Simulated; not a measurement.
# LiH6O7Cl: results and run times by method

The system is a periodic cell of composition LiH6O7Cl. A run at the r²SCAN level (30 atoms, 3×3×4 k mesh) finished in 76 s, on 1 thread of an Arm Neoverse V1. Every run below took under five minutes.

Starting cell: 30 atoms, space group P6_3mc, edges of 7.652, 7.652 and 5.468 Å, angles of 90°, 90° and 120°, 9.24 Å³ per atom. Relaxation of cell and atoms, computed with an electronic-structure code. Further output: fields on a grid. Settings: plane waves to 420 eV with PAW; a 3×3×4 k mesh; no spin polarisation. PBE-D3(BJ) took 58 s on 4 threads of an Intel Xeon at 2.5 GHz (Skylake/Cascade Lake). Result: relaxed volume 9.20 Å³/atom, gap 5.48 eV.

Another cell: 30 atoms, space group P6_3mc, edges of 7.719, 7.719 and 5.455 Å, angles of 90°, 90° and 120°, 9.38 Å³ per atom. Single point with forces, stress, populations and field gradients, computed with an electronic-structure code. Settings: plane waves to 500 eV with PAW; a 3×3×4 k mesh; no spin polarisation. r²SCAN took 76 s on 1 thread of an Arm Neoverse V1. Result: gap 6.05 eV, pressure −3.3 GPa, largest force 0.751 eV/Å.

The forces show that the atoms are well away from equilibrium.

The r²SCAN run was launched with `dft run input.yaml --threads 1 --pin off --max-ram 2560MiB --backend cpu --events-out ev --progress --plain --runs-dir out`.

Times are wall-clock times, each measured once on a host shared with other jobs, which makes it rough. The times of the program are those of a development build of December 2026. Gaps are read on the k mesh, which can miss the band edges. The results hold for the settings shown, and need not be converged.
